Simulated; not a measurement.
# Timings for MgHf7O15: PBE, HSE06 and more

The system is a supercell of composition MgHf7O15 with a charge of −1 per cell. A run at the HSE06 level (23 atoms, 1×1×1 shifted k mesh) needed 31 s, on 8 threads of an Intel Xeon 6975P-C (Granite Rapids), building on an earlier run. Every run below took under a minute.

Cell: 23 atoms, edges of 7.192, 7.352 and 7.330 Å, angles of 58.7°, 60.8° and 60.5°, 11.91 Å³ per atom. Single points with forces, run with an electronic-structure code. Settings: a 1×1×1 shifted k mesh; spin-polarised; total moment held. Each one ran with 8 threads of an Intel Xeon 6975P-C (Granite Rapids).
- PBE (plane waves to 550 eV with PAW (an earlier set)): 2.9 s; gap 1.13 eV, largest force 0.014 eV/Å, net moment 1.00 μB
- r²SCAN (plane waves to 500 eV with PAW (an earlier set)): 6.1 s; gap 1.41 eV, largest force 0.164 eV/Å, net moment 1.00 μB
- HSE06 (plane waves to 420 eV with PAW (an earlier set); started from an earlier run; also populations, field gradients and analysis of states): 31 s; gap 2.03 eV, largest force 0.217 eV/Å, net moment 1.00 μB

No ratio to PBE is drawn for r²SCAN or HSE06, since the runs differ in settings. At one k point in this cell, the results of HSE06 may be off.

The HSE06 run was launched with `dft run input.yaml --threads 8 --pin off --max-ram 18841MiB --backend cpu --events-out ev --progress --plain --runs-dir out`.

Times are wall-clock times, each measured once on a host shared with other jobs, which makes it rough. The times of the program are those of a development build of December 2026. With spin, its times can include a search for a lower state. Gaps lie between the cell's highest filled and lowest empty level on the k mesh. The 1×1×1 mesh is coarse, and a denser one would cost more. The results hold for the settings shown, and need not be converged.
